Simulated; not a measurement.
What PBE and CCSD(T) cost for Li2H2

Li2H2 has 4 atoms, and is taken here as neutral and with spin multiplicity 5, which need not be its ground state. A run at the CCSD(T)/def2-TZVPP level (66 basis functions) needed 0.50 s, on 4 threads of an Arm Neoverse V1, building on an earlier run.

No bond of normal length joins Li, Li, H and H, which come within 3.61 Å. Single points, run with an electronic-structure code. Settings: unrestricted; no search from other starts. Each one ran with 4 threads of an Arm Neoverse V1.

Method      Basis                      Energy (hartree)  Correlation energy (hartree)  Wall time  Notes
PBE-D4      def2-TZVP (40 functions)   −15.93427         –                             0.25 s     started from an earlier run
revPBE-D4   def2-TZVP (40 functions)   −16.00011         –                             0.25 s     started from an earlier run
B97M-V      def2-TZVP (40 functions)   −16.01632         –                             1.0 s      started from an earlier run
r²SCAN-D4   def2-TZVP (40 functions)   −15.96343         –                             0.70 s     started from an earlier run
HF          STO-3G (12 functions)      −15.56045         –                             0.05 s
HSE06-D4    def2-TZVP (40 functions)   −15.94205         –                             0.40 s     started from an earlier run
r²SCAN0-D4  def2-TZVP (40 functions)   −15.96252         –                             0.70 s     started from an earlier run
ωB97M-V     def2-TZVP (40 functions)   −15.92849         –                             0.90 s     started from an earlier run
MP2         def2-TZVP (40 functions)   −15.92029         −0.06335                      0.10 s     no frozen orbitals; started from an earlier run
RPA@PBE     def2-TZVP (40 functions)   −16.04673         −0.19683                      0.35 s     no frozen orbitals; started from an earlier run
CCSD(T)     def2-TZVPP (66 functions)  −15.93281         −0.07533                      0.50 s     no frozen orbitals; started from an earlier run

No ratio to PBE-D4/def2-TZVP is drawn for the higher levels, because of different settings or a start from an earlier run.

The CCSD(T)/def2-TZVPP run was launched with:
    dft run in.yaml --threads 4 --pin off --events-out ev --progress --plain --max-ram 3916MiB

Each time is the wall time of a single run on a host shared with other jobs, which makes it rough. The program was a development build of December 2026, and later builds may differ in speed. Results belong to these settings; their convergence is not shown here.
